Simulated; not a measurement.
# What MP2 and CCSD(T) cost for GaPF6

GaPF6 has 8 atoms, and is taken here as neutral and with spin multiplicity 3, which need not be its ground state. A run at the CCSD(T)/def2-SVP level (134 basis functions) needed 4.7 min, on 2 threads of an Arm Neoverse V1.

Neighbour distances: Ga–F 1.75 to 1.96 Å, P–F 1.58 to 1.91 Å. Single points, computed with an electronic-structure code. Settings: unrestricted. Hardware for each run: 2 threads of an Arm Neoverse V1.
- MP2 (def2-TZVPP, 276 functions; 20 frozen orbitals): 26 s; energy −2862.90926 hartree, correlation energy −1.85619 hartree
- CCSD(T) (def2-SVP, 134 functions; 20 frozen orbitals): 4.7 min; energy −2861.34563 hartree, correlation energy −1.45218 hartree

No cost ratio is given, since the runs differ in settings.

The CCSD(T)/def2-SVP run was launched with `dft run input.yaml --threads 2 --pin off --max-ram 6090MiB --events-out events.jsonl --progress --plain --runs-dir runs`.

Each time is the wall time of a single run on a host shared with other jobs, which makes it rough. The times of the program are those of a development build of December 2026. Unless noted, its times include a search for a lower state from other starts. Results belong to these settings; their convergence is not shown here.
